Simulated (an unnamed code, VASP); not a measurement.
# What r²SCAN cost for Na2HgI4

The system is a crystal of composition Na2HgI4. A relaxation of cell and atoms at the r²SCAN+rVV10 level (7 atoms, 6×6×4 k mesh) needed 2.7 min in the unnamed code, on 4 threads of an Arm Neoverse V1.

Starting cell: 7 atoms, space group C2/m, edges of 8.617, 8.617 and 7.444 Å, angles of 120.2°, 120.2° and 31.9°, 35.57 Å³ per atom. Relaxation of cell and atoms, run with the unnamed code. Settings: plane waves to 500 eV with PAW; a 6×6×4 k mesh; no spin polarisation. r²SCAN+rVV10 took 2.7 min on 4 threads of an Arm Neoverse V1. Result: relaxed volume 35.56 Å³/atom, gap 1.86 eV.

The cell is the same as at the start above. Single point with forces and stress, computed with VASP 6.6.1. Settings: plane waves to 500 eV with PAW (Hg, I, Na_pv); a 6×6×4 k mesh; no spin polarisation; PBEsol, with 1 MPI rank on an AMD EPYC (Zen 5). Result: gap 1.48 eV, pressure 0.1 GPa, largest force 0.038 eV/Å.

The r²SCAN+rVV10 run was launched with `dft run input.yaml --threads 4 --pin off --max-ram 4608MiB --backend cpu --events-out ev --progress --plain --runs-dir out`.

Each time is the wall time of a single run on a shared host, where other jobs can slow it. The times of the unnamed code are those of a development build of December 2026. Gaps are read on the k mesh, which can miss the band edges. Results belong to these settings; their convergence is not shown here.
